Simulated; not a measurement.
# CH2LiSi at 3 levels of theory: results, times and hardware

CH2LiSi (SMILES [LiH-][Si]#C) has 5 atoms, and is taken here with a charge of −1 and with spin multiplicity 1. A run at the CCSD(T)/def2-TZVPPD level (141 basis functions) needed 19 s, on 1 thread of an AMD EPYC (Zen 3).

Neighbour distances: Si–C 1.64 Å, Li–Si 2.60 Å, C–H 1.09 Å, Li–H 1.69 Å. Single points, run with an electronic-structure code. Each run used 1 thread of an AMD EPYC (Zen 3).
- PBE0 (def2-TZVPD, 115 functions; also forces): 3.6 s; energy −336.08219 hartree, HOMO–LUMO gap 4.49 eV
- CCSD(T) (def2-TZVPPD, 141 functions; 6 frozen orbitals): 19 s; energy −335.73580 hartree, correlation energy −0.39474 hartree

No cost ratio is given, since the runs differ in settings.

Another geometry was used too. Neighbour distances: Si–C 1.69 Å, Li–Si 2.50 Å, C–H 1.08 Å, Li–H 1.59 Å. Single point, computed with an electronic-structure code. Settings: def2-SVPD (72 functions); no search from other starts. r²SCAN-D4 took 2.8 s on 1 thread of an AMD EPYC (Zen 3). Result: energy −336.05385 hartree.

The CCSD(T)/def2-TZVPPD run was launched with `dft run input.yaml --threads 1 --pin off --max-ram 2610MiB --events-out events.jsonl --progress --plain --runs-dir runs`.

Each time is the wall time of a single run on a shared host, where other jobs can slow it. The program was a development build of December 2026, and later builds may differ in speed. Unless noted, its times include a search for a lower state from other starts. The results hold for the settings shown, and need not be converged.
